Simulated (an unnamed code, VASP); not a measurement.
# Ge2SiSb4: results and run times by method

The system is a crystal of composition Ge2SiSb4. A relaxation of cell and atoms at the r²SCAN+rVV10 level (7 atoms, 6×6×6 k mesh) took 3.0 min in the unnamed code, on 4 threads of an Intel Xeon Platinum 8488C (Sapphire Rapids).

Starting cell: 7 atoms, space group I422, edges of 6.011 Å, angles of 107.5°, 107.5° and 113.4°, 23.80 Å³ per atom. Relaxation of cell and atoms, computed with the unnamed code. Further output: fields on a grid. Settings: plane waves to 500 eV with PAW; a 6×6×6 k mesh; no spin polarisation. r²SCAN+rVV10 took 3.0 min on 4 threads of an Intel Xeon Platinum 8488C (Sapphire Rapids). Result: relaxed volume 25.81 Å³/atom, no gap.

The cell is the same as at the start above. Single point with forces and stress, run with VASP 6.6.1. Settings: plane waves to 500 eV with PAW (Ge_d, Sb, Si); a 4×4×4 k mesh; no spin polarisation; PBEsol. Result: no gap, pressure 0.1 GPa, largest force 0.009 eV/Å.

The r²SCAN+rVV10 run was launched with `dft run input.yaml --threads 4 --pin off --max-ram 4608MiB --backend cpu --events-out ev --progress --plain --runs-dir out`.

Times are wall-clock times, each measured once on a shared host, where other jobs can slow it. The times of the unnamed code are those of a development build of December 2026. Results belong to these settings; their convergence is not shown here.
